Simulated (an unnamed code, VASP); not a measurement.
# How long does r²SCAN take for Be3Ni?

The system is a crystal of composition Be3Ni. A run at the r²SCAN level (8 atoms, 5×5×5 k mesh) needed 10 min in VASP, with 1 MPI rank on an Intel Xeon.

Starting cell: 8 atoms, space group P6_3/mmc, edges of 4.582, 4.582 and 3.686 Å, angles of 90°, 90° and 120°, 8.38 Å³ per atom. Relaxation of cell and atoms, run with the unnamed code. Settings: plane waves to 420 eV with PAW; a 12×12×10 k mesh; no spin polarisation; PBE. Result: relaxed volume 8.47 Å³/atom, no gap.

Cell: 8 atoms, space group P6_3/mmc, edges of 4.582, 4.582 and 3.686 Å, angles of 90°, 90° and 120°, 8.38 Å³ per atom. Single point with forces, stress, populations and fields on a grid, computed with VASP 6.6.1. Settings: plane waves to 660 eV with PAW (Be, Ni); a 5×5×5 k mesh; spin-polarised. r²SCAN took 10 min with 1 MPI rank on an Intel Xeon. Result: no gap, pressure 0.4 GPa, largest force 0.064 eV/Å.

The time of r²SCAN includes a first step with PBE, which took 3.5 min.

Each step of the r²SCAN run was launched with `mpirun -np 1 vasp_std > vasp.out`.

Each time is the wall time of a single run on a shared host, where other jobs can slow it. Some runs may not have reached the lowest state. Results belong to these settings; their convergence is not shown here.
